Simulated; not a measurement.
C3H10OSSi2: results and run times by method

C3H10OSSi2 (SMILES O[SiH]1CC([SiH3])CS1) has 17 atoms, and is taken here as neutral and with spin multiplicity 1. A run at the CCSD(T)/def2-SVP level (160 basis functions) took 36 s, on 4 threads of an Arm Neoverse V1. Every run below took under a minute.

Neighbour distances include: Si–S 2.16 Å, C–S 1.87 Å, Si–O 1.67 Å, Si–C 1.90 to 1.91 Å. Single points, computed with an electronic-structure code. Each one ran with 4 threads of an Arm Neoverse V1.

Method   Basis                       Energy (hartree)  Correlation energy (hartree)  Wall time  Notes
MP2      def2-TZVPP (390 functions)  −1171.05754       −1.17678                      13 s       19 frozen orbitals
CCSD(T)  def2-SVP (160 functions)    −1170.35355       −1.04640                      36 s       19 frozen orbitals

No cost ratio is given, since the runs differ in settings.

Another geometry was used too. Neighbour distances include: Si–S 2.15 Å, C–S 1.83 Å, Si–O 1.62 Å, Si–C 1.91 Å. Single point, run with an electronic-structure code. Settings: def2-SVP (160 functions); no search from other starts. r²SCAN-D4 took 2.5 s on 4 threads of an Arm Neoverse V1. Result: energy −1172.17234 hartree.

The CCSD(T)/def2-SVP run was launched with:
    dft run input.yaml --threads 4 --pin off --max-ram 7830MiB --events-out events.jsonl --progress --plain --runs-dir runs

Each time is the wall time of a single run on a host shared with other jobs, which makes it rough. The program was a development build of December 2026, and later builds may differ in speed. Unless noted, its times include a search for a lower state from other starts. Results belong to these settings; their convergence is not shown here.
